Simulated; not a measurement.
How long does CCSD(T) take for C3H6F?

C3H6F (SMILES [CH2-]CCF) has 10 atoms, and is taken here with a charge of −1 and with spin multiplicity 1. A run at the CCSD(T)/def2-SVPD level (131 basis functions) needed 21 s, on 2 threads of an Arm Neoverse V1.

Neighbour distances: C–F 1.45 Å, C–C 1.51 to 1.53 Å, C–H 1.10 to 1.12 Å. Single points, computed with an electronic-structure code. Each run used 2 threads of an Arm Neoverse V1.

Method   Basis                        Energy (hartree)  Correlation energy (hartree)  Wall time  Notes
MP2      def2-TZVPPD (253 functions)  −217.32546        −0.80084                      6.0 s      4 frozen orbitals
CCSD(T)  def2-SVPD (131 functions)    −217.00644        −0.72642                      21 s       4 frozen orbitals

No ratio is drawn from the two times, since the runs differ in settings.

Another geometry was used too. Neighbour distances: C–F 1.39 Å, C–C 1.53 Å, C–H 1.09 to 1.13 Å. Single point, run with an electronic-structure code. Settings: def2-SVPD (131 functions); no search from other starts. r²SCAN-D4 took 2.2 s on 2 threads of an Arm Neoverse V1. Result: energy −217.42530 hartree.

Another geometry was used too. Neighbour distances: C–F 1.55 Å, C–C 1.66 to 1.69 Å, C–H 1.21 to 1.23 Å. The geometry need not be a minimum. Single point with forces, run with an electronic-structure code. Settings: cc-pVDZ (86 functions). ωB97X-V took 3.1 s on 4 threads of an Arm Neoverse V2. Result: energy −217.52530 hartree.

The CCSD(T)/def2-SVPD run was launched with:
    dft run input.yaml --threads 2 --pin off --max-ram 4350MiB --events-out events.jsonl --progress --plain --runs-dir runs

Each time is the wall time of a single run on a host shared with other jobs, which makes it rough. The times of the program are those of a development build of December 2026. Unless noted, its times include a search for a lower state from other starts. The results hold for the settings shown, and need not be converged.
